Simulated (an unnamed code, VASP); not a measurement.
# GaBiO3: results and run times by method

The system is a crystal of composition GaBiO3. A run at the HSE06 level (5 atoms, 4×4×4 k mesh) took 19 s in the unnamed code, on one NVIDIA H100 GPU and 2 threads of an AMD EPYC 7R13 (Zen 3).

Cell: 5 atoms, space group Pm-3m, edges of 3.854 Å, angles of 90°, 11.45 Å³ per atom. Single points with forces and stress, computed with the unnamed code. Settings: a 4×4×4 k mesh; no spin polarisation.
- PBE (plane waves to 420 eV with PAW): 1.8 s on 1 thread of an AMD EPYC (Zen 3); gap 1.36 eV, pressure 6.8 GPa
- r²SCAN (plane waves to 500 eV with PAW; also fields on a grid): 1.4 s on 4 threads of an Arm Neoverse V1; gap 1.80 eV, pressure 0.0 GPa
- HF (plane waves to 420 eV with PAW; also bands on a path): 17 s on one NVIDIA H100 GPU and 2 threads of an AMD EPYC 7R13 (Zen 3); gap 9.65 eV, pressure −2.0 GPa
- HSE06 (plane waves to 420 eV with PAW; also bands on a path): 19 s on one NVIDIA H100 GPU and 2 threads of an AMD EPYC 7R13 (Zen 3); gap 2.50 eV, pressure −1.4 GPa
- PBE0 (plane waves to 420 eV with PAW; also bands on a path): 19 s on one NVIDIA H100 GPU and 2 threads of an AMD EPYC 7R13 (Zen 3); gap 3.20 eV, pressure −1.4 GPa

No ratio to PBE is drawn for r²SCAN, HSE06 or PBE0, since the runs differ in hardware and settings. From PBE to HSE06 the gap goes from 1.36 to 2.50 eV.

Starting cell: 5 atoms, space group Pm-3m, edges of 3.900 Å, angles of 90°, 11.86 Å³ per atom. Relaxation of cell and atoms, run with VASP 6.6.1. Settings: plane waves to 660 eV with PAW (Bi_d, Ga_d, O); a 6×6×6 k mesh; no spin polarisation. r²SCAN result: relaxed volume 11.50 Å³/atom, gap 1.77 eV.

r²SCAN includes a first relaxation with PBE.

Each step of the r²SCAN (VASP) run was launched with `mpirun -np 1 vasp_std > vasp.out`.

Each time is the wall time of a single run on a host shared with other jobs, which makes it rough. Other jobs may have used the GPU too. The times of the unnamed code are those of a development build of December 2026. Gaps are read on the k mesh, which can miss the band edges. Results belong to these settings; their convergence is not shown here.
